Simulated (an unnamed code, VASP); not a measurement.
Si16C15H: results and run times by method

The system is a supercell of composition Si16C15H with a charge of +1 per cell. A run at the HSE06 level (32 atoms, 1×1×1 shifted k mesh) took 3.3 min in VASP, with 1 MPI rank on an Intel Xeon (Emerald Rapids).

Cell: 32 atoms, edges of 7.586 Å, angles of 109.5°, 10.50 Å³ per atom. Single points with forces and stress, computed with VASP 6.6.1. Settings: plane waves to 520 eV with PAW (C, H, Si); no spin polarisation. Each run used 1 MPI rank on an Intel Xeon (Emerald Rapids).

Method  k mesh         Largest force (eV/Å)  Wall time  Notes
LDA     1×1×1 shifted  0.220                 59 s
PBE     1×1×1          0.985                 38 s
HSE06   1×1×1 shifted  0.228                 3.3 min    PRECFOCK = Fast; symmetry off

No ratio to PBE is drawn for HSE06, since the runs differ in settings. The time of HSE06 includes a first step with PBE, which took 48 s.

Another structure of this composition: 32 atoms, edges of 6.188, 6.188 and 10.129 Å, angles of 90°, 90° and 120°, 10.50 Å³ per atom. Single points with forces, run with the unnamed code. Settings: no spin polarisation. Each run used one NVIDIA H100 GPU and 2 threads of an AMD EPYC 7R13 (Zen 3).

Method  Basis                         k mesh         Gap (eV)  Largest force (eV/Å)  Notes
PBE     PAW (an earlier set), 420 eV  2×2×2 shifted  0.58      0.659                 started from an earlier run; also populations and analysis of states
r²SCAN  PAW (an earlier set), 500 eV  1×1×1 shifted  2.13      0.223

Each step of the HSE06 run was launched with:
    mpirun -np 1 vasp_std > vasp.out

Each time is the wall time of a single run on a shared host, where other jobs can slow it. The unnamed code was a development build of December 2026. Gaps lie between the cell's highest filled and lowest empty level on the k mesh. The 1×1×1 mesh is coarse, and a denser one would cost more. Results belong to these settings; their convergence is not shown here.
